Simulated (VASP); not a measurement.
# GaAl3O6: results and run times by method

The system is a periodic cell of composition GaAl3O6. A run at the PBE0 level (20 atoms, 2×2×2 shifted k mesh) finished in 4.7 min in VASP, with 4 MPI ranks on an Intel Xeon Platinum 8488C (Sapphire Rapids). Every run below took under five minutes.

Cell: 20 atoms, space group P1, edges of 11.929, 2.951 and 5.679 Å, angles of 90°, 104° and 90°, 9.70 Å³ per atom. Single points with forces and stress, run with VASP 6.6.1. Settings: a 2×2×2 shifted k mesh; no spin polarisation.
- PBEsol (plane waves to 600 eV with PAW (Al, Ga_d, O)): 62 s with 1 MPI rank on an Intel Xeon; gap 5.65 eV, pressure 1.2 GPa, largest force 3.451 eV/Å
- PBE0 (plane waves to 520 eV with PAW (Al, Ga_d, O); PRECFOCK = Fast): 4.7 min with 4 MPI ranks on an Intel Xeon Platinum 8488C (Sapphire Rapids); gap 8.37 eV, pressure −0.6 GPa, largest force 3.759 eV/Å

No cost ratio is given, since the runs differ in hardware and settings. The forces show that the atoms are well away from equilibrium. The time of PBE0 includes a first step with PBE, which took 17 s.

Each step of the PBE0 run was launched with `mpirun -np 4 vasp_std > vasp.out`.

Times are wall-clock times, each measured once on a host shared with other jobs, which makes it rough. Gaps are read on the k mesh, which can miss the band edges. The 2×2×2 mesh is coarse, and a denser one would cost more. Results belong to these settings; their convergence is not shown here.
